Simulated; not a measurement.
# BeCu2SiSe4: results and run times by method

The system is a crystal of composition BeCu2SiSe4. A run at the r²SCAN level (8 atoms, 6×6×6 k mesh) finished in 46 s, on 2 threads of an Arm Neoverse V1.

Cell: 8 atoms, space group I-4, edges of 6.529 Å, angles of 130.5°, 130.5° and 72.6°, 19.65 Å³ per atom. Single points with forces and stress, run with an electronic-structure code. Settings: a 6×6×6 k mesh; no spin polarisation. Each one ran with 2 threads of an Arm Neoverse V1.

| Method | Basis | Gap (eV) | Pressure (GPa) | Largest force (eV/Å) | Wall time | Notes |
| --- | --- | --- | --- | --- | --- | --- |
| PBE | PAW, 420 eV | 1.17 | 2.0 | 0.187 | 28 s | also bands on a path |
| r²SCAN | PAW, 500 eV | 1.58 | 0.0 | 0.001 | 46 s |  |

No ratio is drawn from the two times, since the runs differ in settings.

The r²SCAN run was launched with `dft run input.yaml --threads 2 --pin off --max-ram 3686MiB --backend cpu --events-out ev --progress --plain --runs-dir out`.

Times are wall-clock times, each measured once on a shared host, where other jobs can slow it. The times of the program are those of a development build of December 2026. Gaps are read on the k mesh, which can miss the band edges. The results hold for the settings shown, and need not be converged.
